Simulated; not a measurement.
How long does r²SCAN take for C2H2AlN?

C2H2AlN (SMILES C#C[NH][Al]) has 6 atoms, and is taken here as neutral and with spin multiplicity 1. A run at the r²SCAN-D4/def2-SVP level (70 basis functions) took 0.97 s, on 2 threads of an Arm Neoverse V1. Every run below took under ten seconds.

Neighbour distances include: Al–N 1.81 Å, C–N 1.35 Å, C–C 1.20 Å, N–H 1.02 Å. Single points, computed with an electronic-structure code. Hardware for each run: 2 threads of an Arm Neoverse V1.

Method     Basis                    Energy (hartree)  Wall time  Notes
r²SCAN-D4  def2-SVP (70 functions)  −374.23951        0.97 s     no search from other starts
HF         STO-3G (26 functions)    −368.62503        0.08 s

No ratio is drawn from the two times, since the runs differ in settings.

The r²SCAN-D4/def2-SVP run was launched with:
    dft run input.yaml --threads 2 --pin off --max-ram 4350MiB --events-out events.jsonl --progress --plain --runs-dir runs

Times are wall-clock times, each measured once on a host shared with other jobs, which makes it rough. The program was a development build of December 2026, and later builds may differ in speed. Unless noted, its times include a search for a lower state from other starts. Results belong to these settings; their convergence is not shown here.
